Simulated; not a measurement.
# Timings for Hf2S4: PBE, CCSD(T) and more

Hf2S4 has 6 atoms, and is taken here with a charge of +1 and with spin multiplicity 2. A run at the CCSD(T)/def2-SVP level (136 basis functions) took 1.9 min, on 4 threads of an Arm Neoverse V2, building on an earlier run. Every run below took under five minutes.

Neighbour distances: Hf–Hf 2.86 Å, Hf–S 2.24 to 2.57 Å. Single points, run with an electronic-structure code. Settings: unrestricted; no search from other starts; core potential. Hardware for each run: 4 threads of an Arm Neoverse V2.
- PBE-D4 (def2-TZVP, 228 functions; started from an earlier run): 24 s; energy −1688.22378 hartree
- r²SCAN-D4 (def2-TZVP, 228 functions; started from an earlier run): 77 s; energy −1688.78335 hartree
- PBE0-D4 (def2-TZVP, 228 functions): 58 s; energy −1688.25918 hartree
- CCSD(T) (def2-SVP, 136 functions; 20 frozen orbitals; started from an earlier run): 1.9 min; energy −1685.52814 hartree, correlation energy −0.99097 hartree

No ratio to PBE-D4/def2-TZVP is drawn for r²SCAN-D4/def2-TZVP, PBE0-D4/def2-TZVP or CCSD(T)/def2-SVP, because of different settings or a start from an earlier run.

The CCSD(T)/def2-SVP run was launched with `dft run in.yaml --threads 4 --pin off --events-out ev --progress --plain --max-ram 4787MiB`.

Each time is the wall time of a single run on a host shared with other jobs, which makes it rough. The program was a development build of December 2026, and later builds may differ in speed. The results hold for the settings shown, and need not be converged.
